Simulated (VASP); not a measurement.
# LiH16O8Cl: results and run times by method

The system is a disordered cell of composition LiH16O8Cl. A run at the r²SCAN-D3(BJ) level (26 atoms, 1×1×1 k mesh) needed 2.6 min in VASP, with 1 MPI rank on an Intel Xeon Platinum 8481C (Sapphire Rapids).

Cell: 26 atoms, edges of 7.174 Å, angles of 90°, 14.20 Å³ per atom. Single point with forces and stress, run with VASP 6.6.1. Settings: plane waves to 520 eV with PAW (Cl, H, Li_sv, O); a 1×1×1 k mesh; no spin polarisation. PBE-D3(BJ) took 52 s with 1 MPI rank on an Intel Xeon 6975P-C (Granite Rapids). Result: largest force 1.459 eV/Å.

The forces show that the atoms are well away from equilibrium.

Another structure of this composition: 26 atoms, edges of 6.102 Å, angles of 90°, 8.74 Å³ per atom. Single point with forces, stress and fields on a grid, run with VASP 6.6.1. Settings: plane waves to 720 eV with PAW (Cl, H, Li_sv, O); a 1×1×1 k mesh; no spin polarisation. r²SCAN-D3(BJ) took 2.6 min with 1 MPI rank on an Intel Xeon Platinum 8481C (Sapphire Rapids). Result: pressure 0.5 GPa, largest force 3.712 eV/Å.

The forces show that the atoms are well away from equilibrium. The time of r²SCAN-D3(BJ) includes a first step with PBE, which took 44 s.

Each step of the r²SCAN-D3(BJ) run was launched with `mpirun -np 1 vasp_gam > vasp.out`.

Each time is the wall time of a single run on a host shared with other jobs, which makes it rough. The 1×1×1 mesh is coarse, and a denser one would cost more. Results belong to these settings; their convergence is not shown here.
